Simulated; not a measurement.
# How long does CCSD(T) take for Au2H2?

Au2H2 has 4 atoms, and is taken here with a charge of +1 and with spin multiplicity 4, which need not be its ground state. A run at the CCSD(T)/def2-TZVPP level (140 basis functions) needed 2.6 min, on 4 threads of an Arm Neoverse V2, building on an earlier run. Every run below took under five minutes.

Neighbour distances: Au–H 1.64 to 1.82 Å. Single points, computed with an electronic-structure code. Settings: unrestricted; no search from other starts; core potential; started from an earlier run. Hardware for each run: 4 threads of an Arm Neoverse V2.

| Method | Basis | Energy (hartree) | Correlation energy (hartree) | Wall time | Notes |
| --- | --- | --- | --- | --- | --- |
| BLYP-D4 | def2-TZVP (92 functions) | −272.21179 | – | 1.3 s |  |
| PBE-D4 | def2-TZVP (92 functions) | −272.31699 | – | 1.1 s |  |
| r²SCAN-D4 | def2-TZVP (92 functions) | −272.35122 | – | 2.3 s |  |
| HSE06-D4 | def2-TZVP (92 functions) | −272.22303 | – | 1.3 s |  |
| LC-ωPBE | def2-TZVP (92 functions) | −272.26948 | – | 3.1 s |  |
| r²SCAN0-D4 | def2-TZVP (92 functions) | −272.22885 | – | 2.7 s |  |
| MP2 | def2-TZVP (92 functions) | −271.16270 | −0.80042 | 0.70 s | no frozen orbitals |
| RPA@PBE | def2-TZVP (92 functions) | −271.40692 | −1.09599 | 1.8 s | no frozen orbitals |
| CCSD(T) | def2-TZVPP (140 functions) | −271.52994 | −1.16423 | 2.6 min | no frozen orbitals |

No ratio to PBE-D4/def2-TZVP is drawn for the higher levels, because of different settings or a start from an earlier run.

The CCSD(T)/def2-TZVPP run was launched with `dft run in.yaml --threads 4 --pin off --events-out ev --progress --plain --max-ram 3916MiB`.

Times are wall-clock times, each measured once on a host shared with other jobs, which makes it rough. The times of the program are those of a development build of December 2026. The results hold for the settings shown, and need not be converged.
